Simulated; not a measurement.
# The cost of calculations on CH6NSi

CH6NSi (SMILES C[SiH2][NH-]) has 9 atoms, and is taken here with a charge of −1 and with spin multiplicity 3, which need not be its ground state. A run at the PBE0/def2-TZVPD level (171 basis functions) took 9.6 s, on 2 threads of an Arm Neoverse V2.

Neighbour distances include: Si–N 1.69 Å, Si–C 1.95 Å, Si–H 1.53 to 1.55 Å, N–H 1.03 Å. Single point, run with an electronic-structure code. Settings: def2-TZVPD (171 functions); unrestricted. PBE0 took 9.6 s on 2 threads of an Arm Neoverse V2. Result: energy −385.66738 hartree.

Another geometry was used too. Neighbour distances include: Si–N 1.65 Å, Si–C 1.90 Å, Si–H 1.52 Å, N–H 1.02 Å. Single point, run with an electronic-structure code. Settings: def2-SVPD (112 functions); unrestricted; no search from other starts. r²SCAN-D4 took 3.3 s on 2 threads of an Arm Neoverse V2. Result: energy −385.59953 hartree.

The PBE0/def2-TZVPD run was launched with `dft run input.yaml --threads 2 --pin off --max-ram 4350MiB --events-out events.jsonl --progress --plain --runs-dir runs`.

Each time is the wall time of a single run on a host shared with other jobs, which makes it rough. The program was a development build of December 2026, and later builds may differ in speed. Unless noted, its times include a search for a lower state from other starts. The results hold for the settings shown, and need not be converged.
